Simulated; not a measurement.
# The cost of calculations on InSnSiNH4

InSnSiNH4 has 8 atoms, and is taken here as neutral and with spin multiplicity 1. A run at the r²SCAN-D4/def2-SVP level (104 basis functions) needed 2.5 s, on 2 threads of an Arm Neoverse V1. Every run below took under ten seconds.

Neighbour distances include: In–Si 2.90 Å, Sn–N 2.20 Å, Si–N 1.68 Å, Sn–H 1.83 Å. No bond of normal length joins InSnSiNH3 and H, which come within 2.20 Å. Single points, computed with an electronic-structure code. Each one ran with 2 threads of an Arm Neoverse V1.
- r²SCAN-D4 (def2-SVP, 104 functions; no search from other starts; core potential): 2.5 s; energy −751.01613 hartree
- HF (STO-3G, 72 functions): 1.2 s; energy −11987.70786 hartree

No ratio is drawn from the two times, since the runs differ in settings.

The r²SCAN-D4/def2-SVP run was launched with `dft run input.yaml --threads 2 --pin off --max-ram 4350MiB --events-out events.jsonl --progress --plain --runs-dir runs`.

Each time is the wall time of a single run on a shared host, where other jobs can slow it. The program was a development build of December 2026, and later builds may differ in speed. Unless noted, its times include a search for a lower state from other starts. The results hold for the settings shown, and need not be converged.
